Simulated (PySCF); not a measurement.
# The cost of calculations on C5H11AsO

C5H11AsO (SMILES COC1CC[AsH]C1) has 18 atoms, and is taken here as neutral and with spin multiplicity 1. An NMR calculation at the PBE0/pcSseg-1 level (198 basis functions) needed 36 s in PySCF, on 1 thread of an Arm Neoverse V2. Every run below took under a minute.

Neighbour distances include: C–As 1.99 Å, C–O 1.40 to 1.41 Å, C–C 1.52 to 1.53 Å, As–H 1.51 Å. NMR calculations, computed with PySCF 2.14.0 (with in-house routines). Settings: pcSseg-1 (198 functions); density fitting. Each one ran with 1 thread of an Arm Neoverse V2.

| Method | Mean C shielding (ppm) | Mean H shielding (ppm) | HOMO–LUMO gap (eV) | Wall time | Notes |
| --- | --- | --- | --- | --- | --- |
| PBE | 132.3 | 28.91 | 5.49 | 37 s |  |
| PBE0 | 139.1 | 29.09 | 7.54 | 36 s | also field gradients and fields on a grid |

No ratio is drawn from the two times, since the runs differ in settings.

Times are wall-clock times, each measured once on a shared host, where other jobs can slow it. The results hold for the settings shown, and need not be converged.
